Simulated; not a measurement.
How long does r²SCAN take for Ge8?

The system is a slab of composition Ge8. A run at the r²SCAN+rVV10 level (8 atoms, 6×6×1 k mesh) needed 1.8 min, on 4 threads of an Intel Xeon 6975P-C (Granite Rapids).

Cell: 8 atoms, edges of 7.926, 7.926 and 22.620 Å, angles of 90°, 90° and 120°. Single points with forces and fields on a grid, run with an electronic-structure code. Settings: a 6×6×1 k mesh; no spin polarisation. Each run used 4 threads of an Intel Xeon 6975P-C (Granite Rapids).

Method        Basis                         Gap (eV)  Largest force (eV/Å)  Wall time
PBE           PAW (an earlier set), 420 eV  none      0.245                 25 s
r²SCAN+rVV10  PAW (an earlier set), 500 eV  none      0.067                 1.8 min

No cost ratio is given, since the runs differ in settings.

Another structure of this composition, at the start: 8 atoms, edges of 4.013, 4.013 and 24.931 Å, angles of 90°. Relaxation of the atoms, computed with an electronic-structure code. Further output: fields on a grid. Settings: plane waves to 500 eV with PAW; a 9×9×1 k mesh; no spin polarisation. r²SCAN took 6.5 min on 1 thread of an Intel Xeon Platinum 8488C (Sapphire Rapids). Result: no gap.

The r²SCAN+rVV10 run was launched with:
    dft run input.yaml --threads 4 --pin off --max-ram 12288MiB --backend cpu --events-out ev --progress --plain --runs-dir out

Times are wall-clock times, each measured once on a shared host, where other jobs can slow it. The times of the program are those of a development build of December 2026. The results hold for the settings shown, and need not be converged.
